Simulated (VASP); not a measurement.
# What PBE and r²SCAN cost for ScAl31O48

The system is a supercell of composition ScAl31O48 with a charge of +1 per cell. A run at the r²SCAN level (80 atoms, 1×1×1 k mesh) needed 10 min in VASP, on one NVIDIA H100 GPU and 1 MPI rank on an AMD EPYC 7R13 (Zen 3).

Cell: 80 atoms, edges of 10.361 Å, angles of 55.3°, 8.76 Å³ per atom. Single points with forces, stress, populations and fields on a grid, run with VASP 6.6.1. Settings: a 1×1×1 k mesh; spin-polarised; total moment held. Each one ran with one NVIDIA H100 GPU and 1 MPI rank on an AMD EPYC 7R13 (Zen 3).

| Method | Basis | Largest force (eV/Å) | Net moment (μB) | Wall time |
| --- | --- | --- | --- | --- |
| PBE | PAW (Al, O, Sc_sv), 520 eV | 0.076 | 1.00 | 2.6 min |
| r²SCAN | PAW (Al, O, Sc_sv), 580 eV | 0.250 | 1.00 | 10 min |

No cost ratio is given, since the runs differ in settings. The time of r²SCAN includes a first step with PBE, which took 3.2 min. A busy host probably lengthened the run of r²SCAN.

Each step of the r²SCAN run was launched with `mpirun -np 1 vasp_gam > vasp.out`.

Each time is the wall time of a single run on a host shared with other jobs, which makes it rough. Other jobs may have used the GPU too. The 1×1×1 mesh is coarse, and a denser one would cost more. Results belong to these settings; their convergence is not shown here.
